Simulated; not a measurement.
Timings for GaSiNH4: BLYP, CCSD(T) and more

GaSiNH4 has 7 atoms, and is taken here as neutral and with spin multiplicity 1. A run at the CCSD(T)/def2-TZVPP level (177 basis functions) finished in 43 s, on 2 threads of an Arm Neoverse V1. Every run below took under a minute.

Neighbour distances: Ga–N 1.89 Å, Si–N 1.72 Å, Si–H 1.49 Å, N–H 1.01 Å. Single points, computed with an electronic-structure code. Hardware for each run: 2 threads of an Arm Neoverse V1.

Method     Basis                        Energy (hartree)  Correlation energy (hartree)  HOMO–LUMO gap (eV)  Dipole (D)  Wall time  Notes
BLYP-D4    def2-TZVPP (177 functions)   −2271.63915       –                             3.67                –           2.3 s
revPBE-D4  def2-TZVPP (177 functions)   −2271.36954       –                             3.73                –           2.1 s
B97M-V     def2-TZVPP (177 functions)   −2271.11737       –                             3.91                –           8.5 s
r²SCAN-D4  def2-TZVPP (177 functions)   −2271.50091       –                             4.12                1.29        4.7 s      also forces
HF         aug-cc-pVTZ (247 functions)  −2269.07548       –                             –                   –           2.4 s
HSE06-D4   def2-TZVPP (177 functions)   −2271.12222       –                             4.65                –           3.2 s
LC-ωPBE    def2-TZVPP (177 functions)   −2271.18503       –                             9.87                –           2.7 s
PBE0-D4    def2-TZVPP (177 functions)   −2271.13268       –                             5.41                –           3.0 s
PBE-QIDH   def2-TZVPP (177 functions)   −2270.69502       –                             –                   –           5.5 s      15 frozen orbitals
MP2        def2-QZVPP (336 functions)   −2269.90536       −0.81587                      –                   –           16 s       15 frozen orbitals
RPA@PBE    def2-TZVPP (177 functions)   −2269.88774       −0.90545                      –                   –           4.7 s      15 frozen orbitals
CCSD(T)    def2-TZVPP (177 functions)   −2269.62800       −0.59072                      –                   –           43 s       15 frozen orbitals

On like hardware and at like settings, PBE-QIDH/def2-TZVPP took about 2.4 times as long as BLYP-D4/def2-TZVPP, RPA@PBE/def2-TZVPP about 2.0 times and CCSD(T)/def2-TZVPP about 18 times. No ratio to BLYP-D4/def2-TZVPP is drawn for r²SCAN-D4/def2-TZVPP or MP2/def2-QZVPP, since the runs differ in settings.

The CCSD(T)/def2-TZVPP run was launched with:
    dft run in.yaml --threads 2 --pin off --events-out ev --progress --plain --max-ram 4352MiB

Times are wall-clock times, each measured once on a host shared with other jobs, which makes it rough. The program was a development build of December 2026, and later builds may differ in speed. Unless noted, its times include a search for a lower state from other starts. The results hold for the settings shown, and need not be converged.
